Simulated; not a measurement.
# Ge3F6: results and run times by method

Ge3F6 has 9 atoms, and is taken here as neutral and with spin multiplicity 1. A run at the PBE-QIDH/def2-TZVP level (330 basis functions) needed 16 s, on 4 threads of an Intel Xeon 6975P-C (Granite Rapids), building on an earlier run.

Neighbour distances: Ge–F 1.72 to 2.15 Å. Single points, run with an electronic-structure code. Settings: def2-TZVP (330 functions); no search from other starts. Each run used 4 threads of an Intel Xeon 6975P-C (Granite Rapids).
- PBE-D4 (started from an earlier run): 3.5 s; energy −6829.10855 hartree, HOMO–LUMO gap 1.56 eV
- PBE0-D4: 8.5 s; energy −6829.23431 hartree, HOMO–LUMO gap 3.16 eV
- PBE-QIDH (33 frozen orbitals; started from an earlier run): 16 s; energy −6828.15908 hartree

No ratio to PBE-D4 is drawn for PBE0-D4 or PBE-QIDH, because of different settings or a start from an earlier run.

The PBE-QIDH run was launched with `dft run in.yaml --threads 4 --pin off --events-out ev --progress --plain --max-ram 6963MiB`.

Times are wall-clock times, each measured once on a host shared with other jobs, which makes it rough. The times of the program are those of a development build of December 2026. The results hold for the settings shown, and need not be converged.
